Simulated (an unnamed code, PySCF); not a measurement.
How long does CCSD(T) take for C7H4BrN?

C7H4BrN (SMILES N#Cc1ccccc1Br) has 13 atoms, and is taken here as neutral and with spin multiplicity 1. A run at the CCSD(T)/def2-SVP level (164 basis functions) finished in 3.6 min in the unnamed code, on 2 threads of an Intel Xeon at 2.5 GHz (Skylake/Cascade Lake).

Neighbour distances: C–Br 1.90 Å, C–N 1.15 Å, C–C 1.38 to 1.41 Å, C–H 1.08 Å. TDDFT calculations with polarisability, run with PySCF 2.14.0 (with in-house routines). Settings: def2-SVPD (233 functions); density fitting. Each one ran with 1 thread of an Arm Neoverse V2.

Method  Lowest singlet excitation (eV)  HOMO–LUMO gap (eV)  Notes
OLYP    4.32                            3.97                6 singlets
PBE0    4.83                            5.79                6 singlets and 2 triplets

Another geometry was used too. Neighbour distances: C–Br 1.89 Å, C–N 1.17 Å, C–C 1.40 to 1.43 Å, C–H 1.10 Å. Single points, computed with the unnamed code. Hardware for each run: 2 threads of an Intel Xeon at 2.5 GHz (Skylake/Cascade Lake).

Method   Basis                       Energy (hartree)  Correlation energy (hartree)  Wall time  Notes
MP2      def2-TZVPP (352 functions)  −2895.91943       −1.55262                      76 s       17 frozen orbitals
CCSD(T)  def2-SVP (164 functions)    −2895.06816       −1.37249                      3.6 min    17 frozen orbitals

No ratio is drawn from the two times, since the runs differ in settings.

Neighbour distances: C–Br 1.90 Å, C–N 1.15 Å, C–C 1.38 to 1.41 Å, C–H 1.08 Å. Single point, computed with the unnamed code. Settings: def2-SVP (164 functions); no search from other starts. r²SCAN-D4 took 8.4 s on 2 threads of an Intel Xeon at 2.5 GHz (Skylake/Cascade Lake). Result: energy −2897.29855 hartree, HOMO–LUMO gap 4.27 eV.

The CCSD(T)/def2-SVP run was launched with:
    dft run input.yaml --threads 2 --pin off --max-ram 5220MiB --events-out events.jsonl --progress --plain --runs-dir runs

Times are wall-clock times, each measured once on a shared host, where other jobs can slow it. The times of the unnamed code are those of a development build of December 2026. Unless noted, its times include a search for a lower state from other starts. Results belong to these settings; their convergence is not shown here.
